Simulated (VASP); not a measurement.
# How long does r²SCAN take for Au3Ag3?

The system is a slab of composition Au3Ag3. A run at the r²SCAN+U level (6 atoms, 8×8×1 k mesh) took 21 min in VASP, with 1 MPI rank on an Intel Xeon Platinum 8259CL (Cascade Lake).

Cell: 6 atoms, edges of 2.915, 2.915 and 26.827 Å, angles of 90°, 90° and 120°. Single points with forces and stress, computed with VASP 6.6.1. Settings: no spin polarisation.

| Method | Basis | k mesh | Gap (eV) | Largest force (eV/Å) | Wall time | Hardware | Notes |
| --- | --- | --- | --- | --- | --- | --- | --- |
| PBE | PAW (Ag, Au), 400 eV | 10×10×1 | none | 0.193 | 2.8 min | 1 MPI rank, Intel Xeon | also fields on a grid |
| r²SCAN+U | PAW (Ag, Au), 520 eV | 8×8×1 | none | 0.131 | 21 min | 1 MPI rank, Intel Xeon Platinum 8259CL (Cascade Lake) | U = 5.3 eV on Ag, 3.5 eV on Au |

No ratio is drawn from the two times, since the runs differ in hardware and settings. The time of r²SCAN+U includes a first step with PBE, which took 4.3 min.

Each step of the r²SCAN+U run was launched with `mpirun -np 1 vasp_std > vasp.out`.

Times are wall-clock times, each measured once on a shared host, where other jobs can slow it. Results belong to these settings; their convergence is not shown here.
